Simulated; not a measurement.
# LaTl at 2 levels of theory: results, times and hardware

The system is a crystal of composition LaTl. A run at the r²SCAN level (2 atoms, 12×12×10 k mesh) took 22 s, on 1 thread of an Intel Xeon at 2.7 GHz. Every run below took under a minute.

Cell: 2 atoms, space group P4/mmm, edges of 3.713, 3.713 and 4.553 Å, angles of 90°, 31.39 Å³ per atom. Single points with forces and stress, run with an electronic-structure code. Settings: a 12×12×10 k mesh; no spin polarisation. Each one ran with 1 thread of an Intel Xeon at 2.7 GHz.
- PBE (plane waves to 420 eV with PAW; also bands on a path, DOS, Bader charges, populations and fields on a grid): 27 s; no gap, pressure 0.0 GPa
- r²SCAN (plane waves to 500 eV with PAW): 22 s; no gap, pressure −0.7 GPa

No cost ratio is given, since the runs differ in settings.

The r²SCAN run was launched with `dft run input.yaml --threads 1 --pin off --max-ram 2560MiB --backend cpu --events-out ev --progress --plain --runs-dir out`.

Times are wall-clock times, each measured once on a shared host, where other jobs can slow it. The program was a development build of December 2026, and later builds may differ in speed. Results belong to these settings; their convergence is not shown here.
